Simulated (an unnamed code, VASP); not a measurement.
# Ta2N: results and run times by method

The system is a crystal of composition Ta2N. A relaxation of cell and atoms at the HSE06 level (3 atoms, 6×6×4 k mesh) finished in 3.0 min in the unnamed code, on one NVIDIA H100 GPU and 2 threads of an AMD EPYC 7R13 (Zen 3).

Starting cell: 3 atoms, space group P-3m1, edges of 3.113, 3.113 and 4.870 Å, angles of 90°, 90° and 120°, 13.62 Å³ per atom. Relaxations of cell and atoms, computed with the unnamed code. Settings: no spin polarisation.

| Method | Basis | k mesh | Relaxed volume (Å³/atom) | Gap (eV) | Wall time | Hardware | Notes |
| --- | --- | --- | --- | --- | --- | --- | --- |
| LDA | PAW, 420 eV | 10×10×6 | 12.97 | none | 67 s | 2 threads, Intel Xeon at 2.5 GHz (Skylake/Cascade Lake) |  |
| revPBE-D4 | PAW, 420 eV | 10×10×6 | 13.39 | none | 31 s | 2 threads, Intel Xeon at 2.5 GHz (Skylake/Cascade Lake) |  |
| r²SCAN | PAW, 500 eV | 10×10×6 | 13.35 | none | 23 s | 2 threads, Arm Neoverse V1 | also fields on a grid |
| HSE06 | PAW, 420 eV | 6×6×4 | 13.31 | none | 3.0 min | 1 × NVIDIA H100 + 2 threads, AMD EPYC 7R13 (Zen 3) | also fields on a grid |
| PBE0 | PAW, 420 eV | 6×6×4 | 13.32 | none | 1.7 min | 1 × NVIDIA H100 + 2 threads, AMD EPYC 7R13 (Zen 3) | also fields on a grid |

No ratio to LDA is drawn for r²SCAN, HSE06 or PBE0, since the runs differ in hardware and settings.

The cell is the same as at the start above. Single points with forces and stress, computed with VASP 6.6.1. Settings: plane waves to 520 eV with PAW (N, Ta_pv); no spin polarisation.

| Method | k mesh | Gap (eV) | Pressure (GPa) | Largest force (eV/Å) |
| --- | --- | --- | --- | --- |
| LDA | 10×10×6 | none | −13.2 | 0.405 |
| r²SCAN | 10×10×6 | none | −4.3 | 0.178 |
| PBE0 | 5×5×3 | none | −8.2 | 0.774 |

r²SCAN and PBE0 include a first step with PBE.

Each step of the PBE0 (VASP) run was launched with `mpirun -np 1 vasp_std > vasp.out`.

Each time is the wall time of a single run on a host shared with other jobs, which makes it rough. Other jobs may have used the GPU too. The times of the unnamed code are those of a development build of December 2026. The 5×5×3 mesh is coarse. The results hold for the settings shown, and need not be converged.
